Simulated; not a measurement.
# Timings for In15SiO24: PBE, HSE06 and more

The system is a supercell of composition In15SiO24 with a charge of −1 per cell. A run at the HSE06 level (40 atoms, 1×1×1 shifted k mesh) finished in 31 s, on 8 threads of an Intel Xeon 6975P-C (Granite Rapids), building on an earlier run.

Cell: 40 atoms, edges of 8.910 Å, angles of 109.5°, 13.61 Å³ per atom. Single points with forces, computed with an electronic-structure code. Settings: a 1×1×1 shifted k mesh; no spin polarisation. Each one ran with 8 threads of an Intel Xeon 6975P-C (Granite Rapids).

| Method | Basis | Gap (eV) | Largest force (eV/Å) | Wall time | Notes |
| --- | --- | --- | --- | --- | --- |
| PBE | PAW (an earlier set), 550 eV | 0.84 | 0.018 | 3.9 s |  |
| r²SCAN | PAW (an earlier set), 500 eV | 1.01 | 0.178 | 5.0 s |  |
| HSE06 | PAW (an earlier set), 420 eV | 1.57 | 0.342 | 31 s | started from an earlier run; also populations and analysis of states |

No ratio to PBE is drawn for r²SCAN or HSE06, since the runs differ in settings.

The HSE06 run was launched with `dft run input.yaml --threads 8 --pin off --max-ram 18841MiB --backend cpu --events-out ev --progress --plain --runs-dir out`.

Each time is the wall time of a single run on a shared host, where other jobs can slow it. The times of the program are those of a development build of December 2026. Gaps lie between the cell's highest filled and lowest empty level on the k mesh. The 1×1×1 mesh is coarse, and a denser one would cost more. Results belong to these settings; their convergence is not shown here.
